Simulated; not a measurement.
# What LDA and CCSD(T) cost for C3H5ClS

C3H5ClS (SMILES CC(=S)CCl) has 10 atoms, and is taken here as neutral and with spin multiplicity 1. A run at the CCSD(T)/def2-TZVPP level (247 basis functions) finished in 2.8 min, on 4 threads of an Arm Neoverse V1.

Neighbour distances: C–Cl 1.79 Å, C–S 1.62 Å, C–C 1.49 to 1.50 Å, C–H 1.09 to 1.10 Å. Single points, run with an electronic-structure code. Each one ran with 4 threads of an Arm Neoverse V1.

| Method | Basis | Energy (hartree) | Correlation energy (hartree) | HOMO–LUMO gap (eV) | Dipole (D) | Wall time | Notes |
| --- | --- | --- | --- | --- | --- | --- | --- |
| LDA | def2-TZVPP (247 functions) | −971.81796 | – | 2.11 | – | 1.6 s |  |
| revPBE-D4 | def2-TZVPP (247 functions) | −975.61169 | – | 2.19 | – | 2.4 s |  |
| B97M-V | def2-TZVPP (247 functions) | −975.55659 | – | 2.67 | – | 12 s |  |
| r²SCAN-D4 | def2-TZVPP (247 functions) | −975.64494 | – | 2.50 | 1.59 | 6.0 s | also forces |
| HSE06-D4 | def2-TZVPP (247 functions) | −975.32337 | – | 3.53 | – | 4.5 s |  |
| PBE0-D4 | def2-TZVPP (247 functions) | −975.34591 | – | 4.31 | – | 3.9 s |  |
| r²SCANh-D4 | def2-TZVPP (247 functions) | −975.63631 | – | 3.31 | – | 7.0 s |  |
| PBE-QIDH | def2-TZVPP (247 functions) | −975.15106 | – | – | – | 9.0 s | 13 frozen orbitals |
| MP2 | cc-pVTZ-DK (228 functions) | −976.99977 | −0.86553 | – | – | 44 s | 13 frozen orbitals; scalar-relativistic; also forces |
| RPA@PBE | def2-TZVPP (247 functions) | −974.96536 | −1.42971 | – | – | 5.5 s | 13 frozen orbitals |
| CCSD(T) | def2-TZVPP (247 functions) | −974.55208 | −0.96029 | – | – | 2.8 min | 13 frozen orbitals |

With matching settings and hardware, PBE-QIDH/def2-TZVPP took about 5.6 times as long as LDA/def2-TZVPP, RPA@PBE/def2-TZVPP about 3.4 times and CCSD(T)/def2-TZVPP about 100 times. No ratio to LDA/def2-TZVPP is drawn for r²SCAN-D4/def2-TZVPP or MP2/cc-pVTZ-DK, since the runs differ in settings.

The CCSD(T)/def2-TZVPP run was launched with `dft run in.yaml --threads 4 --pin off --events-out ev --progress --plain --max-ram 10444MiB`.

Each time is the wall time of a single run on a host shared with other jobs, which makes it rough. The times of the program are those of a development build of December 2026. Unless noted, its times include a search for a lower state from other starts. The results hold for the settings shown, and need not be converged.
